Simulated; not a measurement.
# How long does HSE06 take for Ga3Sb2N?

The system is a crystal of composition Ga3Sb2N. A run at the HSE06 level (6 atoms, 6×6×6 k mesh) finished in 16 min, on 4 threads of an Arm Neoverse N1.

Cell: 6 atoms, space group I-4m2, edges of 8.836 Å, angles of 154.1°, 154.1° and 37°, 21.95 Å³ per atom. Single points with forces, stress and bands on a path, run with an electronic-structure code. Settings: no spin polarisation. Each run used 4 threads of an Arm Neoverse N1.
- PBE (plane waves to 420 eV with PAW; 10×10×10 mesh): 41 s; no gap, pressure 2.6 GPa, largest force 0.211 eV/Å
- r²SCAN (plane waves to 500 eV with PAW; 10×10×10 mesh; also fields on a grid): 79 s; no gap, pressure 0.0 GPa, largest force 0.003 eV/Å
- HSE06 (plane waves to 420 eV with PAW; 6×6×6 mesh; also fields on a grid): 16 min; no gap, pressure −0.2 GPa, largest force 0.088 eV/Å

No ratio to PBE is drawn for r²SCAN or HSE06, since the runs differ in settings.

Starting cell: 6 atoms, space group I-4m2, edges of 9.201 Å, angles of 155.2°, 155.2° and 35.3°, 22.80 Å³ per atom. Relaxation of cell and atoms, run with an electronic-structure code. Settings: plane waves to 500 eV with PAW; an 8×8×8 k mesh; no spin polarisation. r²SCAN took 2.9 min on 4 threads of an Arm Neoverse N1. Result: relaxed volume 21.95 Å³/atom, no gap.

The HSE06 run was launched with `dft run input.yaml --threads 4 --pin off --max-ram 6451MiB --backend cpu --events-out ev --progress --plain --runs-dir out`.

Each time is the wall time of a single run on a host shared with other jobs, which makes it rough. The times of the program are those of a development build of December 2026. Results belong to these settings; their convergence is not shown here.
